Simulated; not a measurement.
# What PBE and r²SCAN cost for Eu2ZnSb2

The system is a crystal of composition Eu2ZnSb2. A relaxation of cell and atoms at the r²SCAN level (5 atoms, 9×9×4 k mesh) took 4.8 min, on 8 threads of an Arm Neoverse N1. Every run below took under five minutes.

Starting cell: 5 atoms, space group P-6m2, edges of 4.691, 4.691 and 8.161 Å, angles of 90°, 90° and 120°, 31.10 Å³ per atom. Relaxations of cell and atoms, computed with an electronic-structure code. Further output: populations and fields on a grid. Settings: a 9×9×4 k mesh; spin-polarised.

| Method | Basis | Relaxed volume (Å³/atom) | Gap (eV) | Net moment (μB) | Wall time | Hardware |
| --- | --- | --- | --- | --- | --- | --- |
| PBE | PAW, 420 eV | 30.03 | none | 13.83 | 81 s | 8 threads, Arm Neoverse V1 |
| PBEsol | PAW, 420 eV | 28.04 | none | 13.81 | 1.8 min | 8 threads, Arm Neoverse V1 |
| r²SCAN | PAW, 500 eV | 29.98 | none | 13.92 | 4.8 min | 8 threads, Arm Neoverse N1 |

No ratio to PBE is drawn for r²SCAN, since the runs differ in hardware and settings.

The r²SCAN run was launched with `dft run input.yaml --threads 8 --pin off --max-ram 14336MiB --backend cpu --events-out ev --progress --plain --runs-dir out`.

Times are wall-clock times, each measured once on a shared host, where other jobs can slow it. The times of the program are those of a development build of December 2026. Some runs may not have reached the lowest state. The results hold for the settings shown, and need not be converged.
